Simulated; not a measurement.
How long does CCSDT(Q) take for CHAlP?

CHAlP has 4 atoms, and is taken here as neutral and with spin multiplicity 2. A run at the CCSDT(Q)/cc-pVDZ level (55 basis functions) finished in 80 s, on 1 thread of an Arm Neoverse V2. Every run below took under five minutes.

Neighbour distances: C–P 1.57 Å, Al–C 1.81 Å, Al–H 1.56 Å. Single points, run with an electronic-structure code. Each one ran with 1 thread of an Arm Neoverse V2.

Method          Basis                   Energy (hartree)  Correlation energy (hartree)  Wall time  Notes
PBE             cc-pVDZ (55 functions)  −622.02697        –                             4.5 s      unrestricted
r²SCAN          cc-pVDZ (55 functions)  −622.29457        –                             13 s       unrestricted
HF              cc-pVDZ (55 functions)  −620.99934        –                             2.4 s      unrestricted
B3LYP           cc-pVDZ (55 functions)  −622.40793        –                             3.5 s      unrestricted
PBE0            cc-pVDZ (55 functions)  −622.07468        –                             3.7 s      unrestricted
ωB97M-V         cc-pVDZ (55 functions)  −622.31670        –                             13 s       unrestricted
B2PLYP          cc-pVDZ (55 functions)  −622.07891        –                             4.3 s      11 frozen orbitals; unrestricted
MP2             cc-pVDZ (55 functions)  −621.28253        −0.29920                      2.8 s      11 frozen orbitals; restricted open-shell
RPA@PBE         cc-pVDZ (55 functions)  −621.45849        −0.49430                      6.5 s      11 frozen orbitals; unrestricted
SC-NEVPT2(9,9)  cc-pVDZ (55 functions)  −621.26967        –                             13 s       frozen core; restricted open-shell
CCSD(T)         cc-pVDZ (55 functions)  −621.32048        −0.32114                      13 s       11 frozen orbitals; unrestricted
CCSDT           STO-3G (24 functions)   −613.89751        −0.20379                      2.8 s      11 frozen orbitals; restricted open-shell
CCSDT(Q)        cc-pVDZ (55 functions)  −621.32497        −0.32563                      80 s       11 frozen orbitals; unrestricted

No ratio to PBE/cc-pVDZ is drawn for the higher levels, because of different settings or searches for a lower state. ⟨S²⟩ of the unrestricted determinant reaches 1.28, against 0.75 for a pure spin state. CCSDT(Q)/cc-pVDZ lies 4.49 millihartree below CCSD(T)/cc-pVDZ. The T1 diagnostic reaches 0.078, so coupled cluster is less dependable here than usual.

The CCSDT(Q)/cc-pVDZ run was launched with:
    dft run in.yaml --threads 1 --pin off --events-out ev --progress --plain --max-ram 2393MiB

Times are wall-clock times, each measured once on a host shared with other jobs, which makes it rough. The times of the program are those of a development build of December 2026. Unless noted, its times include a search for a lower state from other starts. The results hold for the settings shown, and need not be converged.
